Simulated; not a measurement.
How long does HSE06 take for Zn48O49?

The system is a supercell of composition Zn48O49 with a charge of −1 per cell. A run at the HSE06 level (97 atoms, 1×1×1 shifted k mesh) finished in 84 s, on one NVIDIA GB200 GPU and 8 threads of an Arm Neoverse V2.

Cell: 97 atoms, edges of 9.690, 11.189 and 10.429 Å, angles of 90°, 11.66 Å³ per atom. Single point with forces, populations and analysis of states, computed with an electronic-structure code. Settings: plane waves to 420 eV with PAW; a 1×1×1 shifted k mesh; spin-polarised; symmetry off. HSE06 took 84 s on one NVIDIA GB200 GPU and 8 threads of an Arm Neoverse V2. Result: gap 1.81 eV, largest force 0.589 eV/Å, net moment 1.00 μB.

The forces show that the atoms are well away from equilibrium.

Starting cell: 97 atoms, edges of 9.690, 11.189 and 10.429 Å, angles of 90°, 11.66 Å³ per atom. Its atoms' positions may differ from those above. Relaxation of the atoms, computed with an electronic-structure code. Further output: populations. Settings: plane waves to 420 eV with PAW; a 1×1×1 shifted k mesh; spin-polarised; symmetry off. PBEsol took 14 s on one NVIDIA GB200 GPU and 8 threads of an Arm Neoverse V2. Result: no gap.

The HSE06 run was launched with:
    dft run in.yaml --threads 8 --pin off --max-ram 118750MiB --runs-dir r --events-out ev --progress --plain --backend cuda --devices 0, --max-vram 170GiB

Times are wall-clock times, each measured once on a host shared with other jobs, which makes it rough. Other jobs may have used the GPU too. The times of the program are those of a development build of December 2026. With spin, its times can include a search for a lower state. Gaps lie between the cell's highest filled and lowest empty level on the k mesh. The 1×1×1 mesh is coarse, and a denser one would cost more. Some runs may not have reached the lowest state. Results belong to these settings; their convergence is not shown here.
